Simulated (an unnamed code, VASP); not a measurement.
# What r²SCAN cost for Ti2Mn

The system is a crystal of composition Ti2Mn. A relaxation of cell and atoms at the r²SCAN level (6 atoms, 8×8×8 k mesh) needed 4.8 min in the unnamed code, on 1 thread of an Arm Neoverse V2.

Starting cell: 6 atoms, space group Fd-3m, edges of 5.141 Å, angles of 60°, 16.02 Å³ per atom. Relaxation of cell and atoms, run with the unnamed code. Further output: populations and fields on a grid. Settings: plane waves to 500 eV with PAW; an 8×8×8 k mesh; spin-polarised. r²SCAN took 4.8 min on 1 thread of an Arm Neoverse V2. Result: relaxed volume 17.59 Å³/atom, no gap, net moment 1.19 μB.

Starting cell: 6 atoms, space group Fd-3m, edges of 5.033 Å, angles of 60°, 15.03 Å³ per atom. Relaxation of cell and atoms, computed with VASP 6.6.1. Further output: populations. Settings: plane waves to 500 eV with PAW (Mn_pv, Ti_sv); a 10×10×10 k mesh; spin-polarised; PBEsol. Result: relaxed volume 15.37 Å³/atom, no gap, net moment 1.45 μB.

The r²SCAN run was launched with `dft run input.yaml --threads 1 --pin off --max-ram 2560MiB --backend cpu --events-out ev --progress --plain --runs-dir out`.

Each time is the wall time of a single run on a host shared with other jobs, which makes it rough. The unnamed code was a development build of December 2026, and later builds may differ in speed. With spin, its times can include a search for a lower state. Some runs may not have reached the lowest state. The results hold for the settings shown, and need not be converged.
